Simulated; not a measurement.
# What LDA and CCSD(T) cost for CH7GaSSi

CH7GaSSi (SMILES C[SiH2][S][GaH2]) has 11 atoms, and is taken here as neutral and with spin multiplicity 1. A run at the CCSD(T)/def2-TZVPP level (261 basis functions) finished in 6.0 s, on one NVIDIA H100 GPU and 2 threads of an AMD EPYC 7R13 (Zen 3). Every run below took under a minute.

Neighbour distances include: Ga–S 2.20 Å, Si–S 2.14 Å, Si–C 1.86 Å, Ga–H 1.56 Å. Single points, run with an electronic-structure code.

| Method | Basis | Energy (hartree) | Correlation energy (hartree) | HOMO–LUMO gap (eV) | Dipole (D) | Wall time | Hardware | Notes |
| --- | --- | --- | --- | --- | --- | --- | --- | --- |
| LDA | def2-TZVPP (261 functions) | −2648.97104 | – | 3.90 | – | 2.1 s | 2 threads, AMD EPYC 7R13 (Zen 3) |  |
| revPBE-D4 | def2-TZVPP (261 functions) | −2654.69046 | – | 4.10 | – | 3.4 s | 2 threads, AMD EPYC 7R13 (Zen 3) |  |
| B97M-V | def2-TZVPP (261 functions) | −2654.41698 | – | 4.45 | – | 15 s | 2 threads, AMD EPYC 7R13 (Zen 3) |  |
| r²SCAN-D4 | def2-TZVPP (261 functions) | −2654.86583 | – | 4.54 | 1.53 | 8.0 s | 2 threads, AMD EPYC 7R13 (Zen 3) | also forces |
| HSE06-D4 | def2-TZVPP (261 functions) | −2654.37604 | – | 5.17 | – | 6.5 s | 2 threads, AMD EPYC 7R13 (Zen 3) |  |
| LC-ωPBE | def2-TZVPP (261 functions) | −2654.47629 | – | 10.58 | – | 4.6 s | 2 threads, AMD EPYC 7R13 (Zen 3) |  |
| PBE0-D4 | def2-TZVPP (261 functions) | −2654.39422 | – | 5.93 | – | 6.5 s | 2 threads, AMD EPYC 7R13 (Zen 3) |  |
| PBE-QIDH | def2-TZVPP (261 functions) | −2653.87497 | – | – | – | 9.5 s | 2 threads, AMD EPYC 7R13 (Zen 3) | 20 frozen orbitals |
| MP2 | def2-QZVPP (496 functions) | −2652.81953 | −0.99726 | – | – | 8.0 s | 1 × NVIDIA H100 + 2 threads, AMD EPYC 7R13 (Zen 3) | 20 frozen orbitals |
| RPA@PBE | def2-TZVPP (261 functions) | −2652.91647 | −1.22783 | – | – | 7.5 s | 2 threads, AMD EPYC 7R13 (Zen 3) | 20 frozen orbitals |
| CCSD(T) | def2-TZVPP (261 functions) | −2652.55324 | −0.79359 | – | – | 6.0 s | 1 × NVIDIA H100 + 2 threads, AMD EPYC 7R13 (Zen 3) | 20 frozen orbitals |

On like hardware and at like settings, PBE0-D4/def2-TZVPP took about 3.2 times as long as LDA/def2-TZVPP, PBE-QIDH/def2-TZVPP about 4.6 times and RPA@PBE/def2-TZVPP about 3.7 times. No ratio to LDA/def2-TZVPP is drawn for r²SCAN-D4/def2-TZVPP, MP2/def2-QZVPP or CCSD(T)/def2-TZVPP, since the runs differ in hardware or settings.

The CCSD(T)/def2-TZVPP run was launched with `dft run in.yaml --threads 2 --pin off --events-out ev --progress --plain --max-ram 32768MiB --backend cuda --devices 0, --max-vram 18GiB`.

Times are wall-clock times, each measured once on a host shared with other jobs, which makes it rough. Other jobs may have used the GPU too. The times of the program are those of a development build of December 2026. Unless noted, its times include a search for a lower state from other starts. The results hold for the settings shown, and need not be converged.
